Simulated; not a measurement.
# Timings for C4H7N3S: HF and r²SCAN

C4H7N3S (SMILES CNc1snnc1C) has 15 atoms, and is taken here as neutral and with spin multiplicity 1. A run at the r²SCAN-D4/def2-SVP level (151 basis functions) needed 1.9 s, on 4 threads of an Intel Xeon Platinum 8259CL (Cascade Lake). Every run below took under ten seconds.

Neighbour distances include: N–S 1.68 Å, C–S 1.72 Å, N–N 1.25 Å, C–N 1.33 to 1.44 Å. Single points, run with an electronic-structure code. Each run used 4 threads of an Intel Xeon Platinum 8259CL (Cascade Lake).

| Method | Basis | Energy (hartree) | Wall time | Notes |
| --- | --- | --- | --- | --- |
| r²SCAN-D4 | def2-SVP (151 functions) | −718.47836 | 1.9 s | no search from other starts |
| HF | STO-3G (51 functions) | −708.04712 | 0.34 s |  |

No cost ratio is given, since the runs differ in settings.

The r²SCAN-D4/def2-SVP run was launched with `dft run input.yaml --threads 4 --pin off --max-ram 7830MiB --events-out events.jsonl --progress --plain --runs-dir runs`.

Times are wall-clock times, each measured once on a host shared with other jobs, which makes it rough. The times of the program are those of a development build of December 2026. Unless noted, its times include a search for a lower state from other starts. The results hold for the settings shown, and need not be converged.
